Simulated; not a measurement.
# How long does PBE0 take for Na2Br2?

Na2Br2 has 4 atoms, and is taken here with a charge of +1 and with spin multiplicity 2. A run at the PBE0-D4/def2-TZVP level (160 basis functions) took 8.5 s, on 4 threads of an Arm Neoverse V1, building on an earlier run.

Neighbour distances: Na–Br 2.70 Å, Na–Na 3.29 Å. Single points, run with an electronic-structure code. Settings: def2-TZVP (160 functions); unrestricted; no search from other starts; started from an earlier run. Each run used 4 threads of an Arm Neoverse V1.
- PBE-D4: 4.1 s; energy −5471.79117 hartree
- r²SCAN-D4: 9.0 s; energy −5472.70786 hartree
- PBE0-D4: 8.5 s; energy −5471.99017 hartree

No ratio to PBE-D4 is drawn for r²SCAN-D4 or PBE0-D4, because of a start from an earlier run.

The PBE0-D4 run was launched with `dft run in.yaml --threads 4 --pin off --events-out ev --progress --plain --max-ram 3916MiB`.

Times are wall-clock times, each measured once on a shared host, where other jobs can slow it. The program was a development build of December 2026, and later builds may differ in speed. The results hold for the settings shown, and need not be converged.
